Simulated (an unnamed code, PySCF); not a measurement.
# The cost of calculations on C6H9OP

C6H9OP (SMILES CC1=C[PH](=O)C=C1C) has 17 atoms, and is taken here as neutral and with spin multiplicity 1. A run at the CCSD(T)/def2-SVP level (161 basis functions) needed 83 s in the unnamed code, on 2 threads of an Intel Xeon at 2.7 GHz.

Neighbour distances include: P–O 1.50 Å, C–P 1.81 Å, C–C 1.35 to 1.50 Å, P–H 1.44 Å. Single points, computed with the unnamed code. Hardware for each run: 2 threads of an Intel Xeon at 2.7 GHz.
- MP2 (def2-TZVPP, 385 functions; 12 frozen orbitals): 30 s; energy −649.54232 hartree, correlation energy −1.36872 hartree
- CCSD(T) (def2-SVP, 161 functions; 12 frozen orbitals): 83 s; energy −648.90389 hartree, correlation energy −1.22076 hartree

No cost ratio is given, since the runs differ in settings.

Another geometry was used too. Neighbour distances include: P–O 1.46 Å, C–P 1.80 Å, C–C 1.34 to 1.49 Å, P–H 1.40 Å. NMR calculation with field gradients, computed with PySCF 2.14.0 (with in-house routines). Settings: pcSseg-1 (188 functions); density fitting; PBE0. Result: mean C shielding 82.6 ppm, mean H shielding 28.15 ppm, HOMO–LUMO gap 5.11 eV.

Neighbour distances include: P–O 1.46 Å, C–P 1.80 Å, C–C 1.34 to 1.49 Å, P–H 1.40 Å. Single point, computed with the unnamed code. Settings: def2-SVP (161 functions); no search from other starts. r²SCAN-D4 took 3.9 s on 2 threads of an Intel Xeon at 2.7 GHz. Result: energy −650.06952 hartree, HOMO–LUMO gap 3.38 eV.

The CCSD(T)/def2-SVP run was launched with `dft run input.yaml --threads 2 --pin off --max-ram 5220MiB --events-out events.jsonl --progress --plain --runs-dir runs`.

Each time is the wall time of a single run on a shared host, where other jobs can slow it. The times of the unnamed code are those of a development build of December 2026. Unless noted, its times include a search for a lower state from other starts. The results hold for the settings shown, and need not be converged.
